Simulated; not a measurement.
# What PBE and CCSD(T) cost for CH7FO2Si2

CH7FO2Si2 (SMILES O[SiH2]C[SiH](O)F) has 13 atoms, and is taken here as neutral and with spin multiplicity 1. A run at the CCSD(T)/def2-TZVPP level (306 basis functions) took 4.1 s, on one NVIDIA H100 GPU and 2 threads of an AMD EPYC 7R13 (Zen 3). Every run below took under ten seconds.

Neighbour distances include: Si–F 1.61 Å, Si–O 1.63 to 1.64 Å, Si–C 1.85 to 1.87 Å, Si–H 1.47 to 1.50 Å. Single points, computed with an electronic-structure code. Each one ran with one NVIDIA H100 GPU and 2 threads of an AMD EPYC 7R13 (Zen 3).

| Method | Basis | Energy (hartree) | Correlation energy (hartree) | HOMO–LUMO gap (eV) | Dipole (D) | Wall time | Notes |
| --- | --- | --- | --- | --- | --- | --- | --- |
| PBE-D4 | def2-TZVPP (306 functions) | −871.32382 | – | 6.50 | 1.41 | 1.9 s | also forces |
| r²SCAN-D4 | def2-TZVPP (306 functions) | −871.74875 | – | 7.31 | 1.45 | 2.3 s | also forces |
| PBE0-D4 | def2-TZVPP (306 functions) | −871.39153 | – | 8.83 | – | 1.7 s |  |
| ωB97M-V | def2-TZVPP (306 functions) | −871.80290 | – | 12.71 | 1.50 | 3.1 s | also forces |
| ωB97X-V | def2-TZVPP (306 functions) | −871.74926 | – | 13.21 | – | 2.5 s |  |
| B2PLYP | def2-TZVPP (306 functions) | −871.51057 | – | – | – | 2.5 s | 14 frozen orbitals |
| MP2 | def2-QZVPP (578 functions) | −870.60365 | −1.24385 | – | – | 4.4 s | 14 frozen orbitals |
| CCSD(T) | def2-TZVPP (306 functions) | −870.55636 | −1.22945 | – | – | 4.1 s | 14 frozen orbitals |

No ratio to PBE-D4/def2-TZVPP is drawn for the higher levels, because of different settings or a GPU on a shared host.

The CCSD(T)/def2-TZVPP run was launched with `dft run in.yaml --threads 2 --pin off --events-out ev --progress --plain --max-ram 22528MiB --backend cuda --devices 0, --max-vram 18GiB`.

Times are wall-clock times, each measured once on a host shared with other jobs, which makes it rough. Other jobs may have used the GPU too. The times of the program are those of a development build of December 2026. Unless noted, its times include a search for a lower state from other starts. Results belong to these settings; their convergence is not shown here.
